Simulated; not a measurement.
# Timings for C2H12N2Si2W: PBE, CCSD(T) and more

C2H12N2Si2W has 19 atoms, and is taken here as neutral and with spin multiplicity 1. A run at the CCSD(T)/def2-SVP level (184 basis functions) took 2.5 min, on 4 threads of an Arm Neoverse V1, building on an earlier run. Every run below took under five minutes.

Neighbour distances include: W–N 1.76 Å, W–C 2.12 Å, Si–C 1.88 Å, Si–H 1.49 to 1.50 Å. Single points, computed with an electronic-structure code. Settings: no search from other starts; core potential; started from an earlier run. Each one ran with 4 threads of an Arm Neoverse V1.

| Method | Basis | Energy (hartree) | Correlation energy (hartree) | HOMO–LUMO gap (eV) | Dipole (D) | Wall time | Notes |
| --- | --- | --- | --- | --- | --- | --- | --- |
| PBE-D4 | def2-TZVP (310 functions) | −838.68510 | – | 3.72 | – | 5.5 s |  |
| r²SCAN-D4 | def2-TZVP (310 functions) | −839.05204 | – | 4.10 | 0.31 | 14 s | also forces |
| CAM-B3LYP-D4 | def2-TZVP (310 functions) | −839.03613 | – | 8.09 | – | 12 s |  |
| PBE0-D4 | def2-TZVP (310 functions) | −838.69316 | – | 5.72 | – | 9.5 s |  |
| ωB97M-V | def2-TZVP (310 functions) | −838.91963 | – | 9.91 | – | 28 s |  |
| MP2 | def2-TZVP (310 functions) | −837.44176 | −1.46193 | – | – | 10 s | 14 frozen orbitals |
| RPA@PBE | def2-TZVP (310 functions) | −838.15840 | −2.28554 | – | – | 19 s | 14 frozen orbitals |
| CCSD(T) | def2-SVP (184 functions) | −836.85104 | −1.31900 | – | – | 2.5 min | 14 frozen orbitals |

No ratio to PBE-D4/def2-TZVP is drawn for the higher levels, because of different settings or a start from an earlier run.

The CCSD(T)/def2-SVP run was launched with `dft run in.yaml --threads 4 --pin off --events-out ev --progress --plain --max-ram 4787MiB`.

Each time is the wall time of a single run on a shared host, where other jobs can slow it. The program was a development build of December 2026, and later builds may differ in speed. The results hold for the settings shown, and need not be converged.
